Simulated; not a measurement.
# How long does CCSD(T) take for SiH7O2F?

SiH7O2F has 11 atoms, and is taken here as neutral and with spin multiplicity 1. A run at the CCSD(T)/def2-TZVPP level (233 basis functions) finished in 1.8 min, on 4 threads of an Arm Neoverse V2. Every run below took under five minutes.

Neighbour distances: Si–F 1.90 Å, Si–O 1.77 Å, Si–H 1.48 to 1.53 Å, O–H 0.96 to 1.14 Å. No bond of normal length joins SiH4OF and H3O, which come within 1.26 Å. The geometry comes from a search for a transition state. Single points, computed with an electronic-structure code. Each one ran with 4 threads of an Arm Neoverse V2.

| Method | Basis | Energy (hartree) | Correlation energy (hartree) | HOMO–LUMO gap (eV) | Wall time | Notes |
| --- | --- | --- | --- | --- | --- | --- |
| LDA | def2-TZVPP (233 functions) | −541.24407 | – | – | 0.95 s |  |
| PBE-D4 | def2-TZVPP (233 functions) | −543.74702 | – | – | 1.6 s |  |
| B97M-V | def2-TZVPP (233 functions) | −543.98899 | – | – | 6.0 s |  |
| r²SCAN-D4 | def2-TZVPP (233 functions) | −544.01413 | – | – | 3.1 s |  |
| HF | STO-3G (31 functions) | −535.30134 | – | – | 0.10 s |  |
| B3LYP-D4 | def2-TZVPP (233 functions) | −544.19461 | – | – | 2.0 s |  |
| PBE0-D4 | def2-TZVPP (233 functions) | −543.77536 | – | 7.58 | 2.1 s |  |
| ωB97M-V | def2-TZVPP (233 functions) | −544.04276 | – | – | 5.5 s |  |
| PBE-QIDH | def2-TZVPP (233 functions) | −543.65935 | – | – | 3.9 s | 8 frozen orbitals |
| MP2 | def2-QZVPP (451 functions) | −543.34647 | −1.01851 | – | 14 s | 8 frozen orbitals |
| RPA@PBE | def2-TZVPP (233 functions) | −543.73637 | −1.48870 | – | 4.1 s | 8 frozen orbitals |
| CCSD(T) | def2-TZVPP (233 functions) | −543.30401 | −0.99720 | – | 1.8 min | 8 frozen orbitals |

With matching settings and hardware, PBE-QIDH/def2-TZVPP took about 2.5 times as long as PBE-D4/def2-TZVPP, RPA@PBE/def2-TZVPP about 2.6 times and CCSD(T)/def2-TZVPP about 68 times. No ratio to PBE-D4/def2-TZVPP is drawn for MP2/def2-QZVPP, since the runs differ in settings.

The CCSD(T)/def2-TZVPP run was launched with `dft run in.yaml --threads 4 --pin off --events-out ev --progress --plain --max-ram 9574MiB`.

Each time is the wall time of a single run on a host shared with other jobs, which makes it rough. The program was a development build of December 2026, and later builds may differ in speed. Unless noted, its times include a search for a lower state from other starts. The results hold for the settings shown, and need not be converged.
